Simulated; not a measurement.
Pt3B: results and run times by method

Pt3B has 4 atoms, and is taken here as neutral and with spin multiplicity 2. A run at the CCSD(T)/def2-SVP level (110 basis functions) needed 2.9 min, on 4 threads of an Arm Neoverse V1, building on an earlier run.

Neighbour distances: Pt–Pt 2.65 Å, Pt–B 1.88 to 2.01 Å. Single points, computed with an electronic-structure code. Settings: unrestricted; no search from other starts; core potential; started from an earlier run. Each one ran with 4 threads of an Arm Neoverse V1.

Method        Basis                      Energy (hartree)  Correlation energy (hartree)  Wall time  Notes
BLYP-D4       def2-TZVP (151 functions)  −382.92126        –                             6.0 s
PBE-D4        def2-TZVP (151 functions)  −383.06423        –                             5.0 s
r²SCAN-D4     def2-TZVP (151 functions)  −383.08650        –                             12 s
CAM-B3LYP-D4  def2-TZVP (151 functions)  −382.73372        –                             12 s
ωB97M-V       def2-TZVP (151 functions)  −382.61920        –                             71 s
ωB97X-V       def2-TZVP (151 functions)  −382.77170        –                             53 s
MP2           def2-TZVP (151 functions)  −381.44270        −1.51600                      5.0 s      1 frozen orbital
RPA@PBE       def2-TZVP (151 functions)  −381.74951        −1.91722                      9.0 s      1 frozen orbital
CCSD(T)       def2-SVP (110 functions)   −381.05795        −1.18655                      2.9 min    1 frozen orbital

No ratio to PBE-D4/def2-TZVP is drawn for the higher levels, because of different settings or a start from an earlier run.

The CCSD(T)/def2-SVP run was launched with:
    dft run in.yaml --threads 4 --pin off --events-out ev --progress --plain --max-ram 3916MiB

Each time is the wall time of a single run on a shared host, where other jobs can slow it. The program was a development build of December 2026, and later builds may differ in speed. The results hold for the settings shown, and need not be converged.
